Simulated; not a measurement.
# C3H7LiZn at 2 levels of theory: results, times and hardware

C3H7LiZn (SMILES [Li][Zn][CH](C)C) has 12 atoms, and is taken here as neutral and with spin multiplicity 3, which need not be its ground state. A run at the PBE0/def2-TZVPD level (242 basis functions) finished in 2.6 min, on 2 threads of an Intel Xeon at 2.7 GHz. Every run below took under five minutes.

Neighbour distances: Zn–C 2.02 Å, Li–Zn 2.58 Å, C–C 1.52 Å, C–H 1.10 to 1.11 Å. Single point, run with an electronic-structure code. Settings: def2-TZVPD (242 functions); unrestricted. PBE0 took 2.6 min on 2 threads of an Intel Xeon at 2.7 GHz. Result: energy −1904.98002 hartree.

Another geometry was used too. Neighbour distances: Zn–C 2.01 Å, Li–Zn 2.58 Å, C–C 1.53 Å, C–H 1.10 to 1.11 Å. Single point, computed with an electronic-structure code. Settings: def2-SVP (117 functions); unrestricted; no search from other starts. r²SCAN-D4 took 6.0 s on 2 threads of an Intel Xeon at 2.7 GHz. Result: energy −1904.90620 hartree.

The PBE0/def2-TZVPD run was launched with `dft run input.yaml --threads 2 --pin off --max-ram 4350MiB --events-out events.jsonl --progress --plain --runs-dir runs`.

Times are wall-clock times, each measured once on a shared host, where other jobs can slow it. The program was a development build of December 2026, and later builds may differ in speed. Unless noted, its times include a search for a lower state from other starts. Results belong to these settings; their convergence is not shown here.
